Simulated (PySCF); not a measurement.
# The cost of calculations on C6H8O

C6H8O (SMILES C=CC(C)=CC=O) has 15 atoms, and is taken here as neutral and with spin multiplicity 1. A run at the B3LYP/def2-SVP level (138 basis functions) needed 7.8 s in PySCF, on 1 thread of an Arm Neoverse V1. Every run below took under a minute.

Neighbour distances: C–O 1.21 Å, C–C 1.33 to 1.50 Å, C–H 1.08 to 1.11 Å. NMR calculation, computed with PySCF 2.14.0 (with in-house routines). Settings: pcSseg-1 (159 functions); density fitting; continuum solvent, benzene. WP04 took 18 s on 1 thread of an Arm Neoverse V1. Result: mean C shielding 44.3 ppm, mean H shielding 26.73 ppm, HOMO–LUMO gap 3.99 eV.

The geometry is the same as above. Single point, computed with PySCF 2.14.0 (with in-house routines). Settings: def2-SVP (138 functions); density fitting; continuum solvent, benzene. B3LYP took 7.8 s on 1 thread of an Arm Neoverse V1. Result: energy −308.41060 hartree, HOMO–LUMO gap 4.59 eV, dipole 3.53 D.

Each time is the wall time of a single run on a shared host, where other jobs can slow it. The results hold for the settings shown, and need not be converged.
